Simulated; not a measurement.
# How long does CCSDT(Q) take for SiNHO?

SiNHO has 4 atoms, and is taken here with a charge of +1 and with spin multiplicity 2. A run at the CCSDT(Q)/cc-pVTZ level (108 basis functions) took 50 s, on one NVIDIA H100 GPU and 2 threads of an AMD EPYC 7R13 (Zen 3). Every run below took under five minutes.

Neighbour distances: Si–N 1.55 Å, N–O 1.33 Å, O–H 0.97 Å. Single points, computed with an electronic-structure code. Settings: unrestricted.

| Method | Basis | Energy (hartree) | Correlation energy (hartree) | Wall time | Hardware | Notes |
| --- | --- | --- | --- | --- | --- | --- |
| BLYP | cc-pVTZ (108 functions) | −419.70811 | – | 2.1 s | 1 × NVIDIA H100 + 2 threads, AMD EPYC 7R13 (Zen 3) |  |
| PBE | cc-pVTZ (108 functions) | −419.43184 | – | 1.9 s | 1 × NVIDIA H100 + 2 threads, AMD EPYC 7R13 (Zen 3) |  |
| r²SCAN | cc-pVTZ (108 functions) | −419.61551 | – | 1.9 s | 1 × NVIDIA H100 + 2 threads, AMD EPYC 7R13 (Zen 3) |  |
| HF | cc-pVTZ (108 functions) | −418.49368 | – | 8.0 s | 1 thread, AMD EPYC 7R13 (Zen 3) |  |
| B3LYP | cc-pVTZ (108 functions) | −419.72911 | – | 2.3 s | 1 × NVIDIA H100 + 2 threads, AMD EPYC 7R13 (Zen 3) |  |
| PBE0 | cc-pVTZ (108 functions) | −419.44378 | – | 2.9 s | 1 × NVIDIA H100 + 2 threads, AMD EPYC 7R13 (Zen 3) |  |
| ωB97M-V | cc-pVTZ (108 functions) | −419.66141 | – | 3.4 s | 1 × NVIDIA H100 + 2 threads, AMD EPYC 7R13 (Zen 3) |  |
| B2PLYP | cc-pVTZ (108 functions) | −419.50418 | – | 4.8 s | 1 × NVIDIA H100 + 2 threads, AMD EPYC 7R13 (Zen 3) | 7 frozen orbitals |
| RPA@PBE | cc-pVTZ (108 functions) | −419.25972 | −0.80756 | 3.3 s | 1 × NVIDIA H100 + 2 threads, AMD EPYC 7R13 (Zen 3) | 7 frozen orbitals |
| CCSD(T) | cc-pVTZ (108 functions) | −419.02953 | −0.53583 | 12 s | 1 × NVIDIA H100 + 2 threads, AMD EPYC 7R13 (Zen 3) | 7 frozen orbitals |
| CCSD(T) | def2-QZVPP (214 functions) | −419.07907 | −0.56755 | 2.1 min | 4 threads, AMD EPYC 7R43 (Zen 3) | 7 frozen orbitals |
| CCSDT(Q) | cc-pVTZ (108 functions) | −419.03224 | −0.53854 | 50 s | 1 × NVIDIA H100 + 2 threads, AMD EPYC 7R13 (Zen 3) | 7 frozen orbitals |

No ratio to PBE/cc-pVTZ is drawn for the higher levels, because of different hardware or settings or searches for a lower state. CCSDT(Q)/cc-pVTZ lies 2.71 millihartree below CCSD(T)/cc-pVTZ.

The CCSDT(Q)/cc-pVTZ run was launched with `dft run in.yaml --threads 2 --pin off --events-out ev --progress --plain --max-ram 15360MiB --backend cuda --devices 0, --max-vram 18GiB`.

Each time is the wall time of a single run on a host shared with other jobs, which makes it rough. Other jobs may have used the GPU too. The times of the program are those of a development build of December 2026. Unless noted, its times include a search for a lower state from other starts. The results hold for the settings shown, and need not be converged.
